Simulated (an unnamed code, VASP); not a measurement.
# The cost of calculations on Rh16

The system is a slab of composition Rh16. A run at the r²SCAN+rVV10 level (16 atoms, 9×9×1 k mesh) took 6.2 s in the unnamed code, on one NVIDIA H100 GPU and 2 threads of an AMD EPYC 7R13 (Zen 3).

Cell: 16 atoms, edges of 5.518, 5.518 and 28.990 Å, angles of 90°, 90° and 120°. Single point with forces, computed with the unnamed code. Settings: plane waves to 500 eV with PAW (an earlier set); a 9×9×1 k mesh; no spin polarisation. r²SCAN+rVV10 took 6.2 s on one NVIDIA H100 GPU and 2 threads of an AMD EPYC 7R13 (Zen 3). Result: no gap, largest force 1.383 eV/Å.

The forces show that the atoms are well away from equilibrium.

Another structure of this composition: 16 atoms, edges of 5.555, 5.555 and 29.113 Å, angles of 90°, 90° and 120°. Single point with forces and stress, run with VASP 6.6.1. Settings: plane waves to 400 eV with PAW (Rh_pv); a 9×9×1 k mesh; no spin polarisation; PBE. Result: no gap, largest force 0.008 eV/Å.

Each time is the wall time of a single run on a shared host, where other jobs can slow it. Other jobs may have used the GPU too. The times of the unnamed code are those of a development build of December 2026. The results hold for the settings shown, and need not be converged.
